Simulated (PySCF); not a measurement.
# Timings for C21H21P: KT3 and PBE0

C21H21P (SMILES c1ccc(CCCP(c2ccccc2)c2ccccc2)cc1) has 43 atoms, and is taken here as neutral and with spin multiplicity 1. An NMR calculation at the PBE0/pcSseg-2 level (1093 basis functions) took 3.7 min in PySCF, on 4 threads of an Arm Neoverse V1. Every run below took under five minutes.

Neighbour distances: C–P 1.84 to 1.86 Å, C–C 1.39 to 1.53 Å, C–H 1.09 to 1.10 Å. NMR calculations, run with PySCF 2.14.0 (with in-house routines). Settings: pcSseg-2 (1093 functions); density fitting. Each one ran with 4 threads of an Arm Neoverse V1.

| Method | Mean C shielding (ppm) | Mean H shielding (ppm) | HOMO–LUMO gap (eV) | Wall time |
| --- | --- | --- | --- | --- |
| KT3 | 64.7 | 25.63 | 3.70 | 96 s |
| PBE0 | 57.4 | 25.33 | 5.44 | 3.7 min |

No cost ratio is given, since the runs differ in settings.

Times are wall-clock times, each measured once on a shared host, where other jobs can slow it. Results belong to these settings; their convergence is not shown here.
